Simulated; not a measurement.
# C3Ge5: results and run times by method

C3Ge5 has 8 atoms, and is taken here with a charge of +1 and with spin multiplicity 2. A run at the RPA@HSE06/STO-3G level (105 basis functions) needed 71 s, on 4 threads of an Arm Neoverse V1. Every run below took under five minutes.

Neighbour distances: Ge–Ge 2.51 to 2.67 Å, Ge–C 1.83 to 2.30 Å, C–C 1.36 to 1.40 Å. Single points, computed with an electronic-structure code. Settings: unrestricted. Each run used 4 threads of an Arm Neoverse V1.
- PBE-D4 (def2-SVP, 202 functions; no search from other starts; started from an earlier run): 12 s; energy −10495.95993 hartree
- BHLYP-D4 (def2-SVP, 202 functions; no search from other starts; started from an earlier run): 38 s; energy −10497.44251 hartree
- PBE0-D4 (def2-SVP, 202 functions; no search from other starts): 32 s; energy −10496.18978 hartree
- RPA@HSE06 (STO-3G, 105 functions; 48 frozen orbitals): 71 s; energy −10371.19273 hartree, correlation energy −0.71058 hartree

No ratio to PBE-D4/def2-SVP is drawn for BHLYP-D4/def2-SVP, PBE0-D4/def2-SVP or RPA@HSE06/STO-3G, because of different settings or a start from an earlier run.

The RPA@HSE06/STO-3G run was launched with `dft run in.yaml --threads 4 --pin off --events-out ev --progress --plain --max-ram 4787MiB`.

Times are wall-clock times, each measured once on a shared host, where other jobs can slow it. The program was a development build of December 2026, and later builds may differ in speed. Unless noted, its times include a search for a lower state from other starts. Results belong to these settings; their convergence is not shown here.
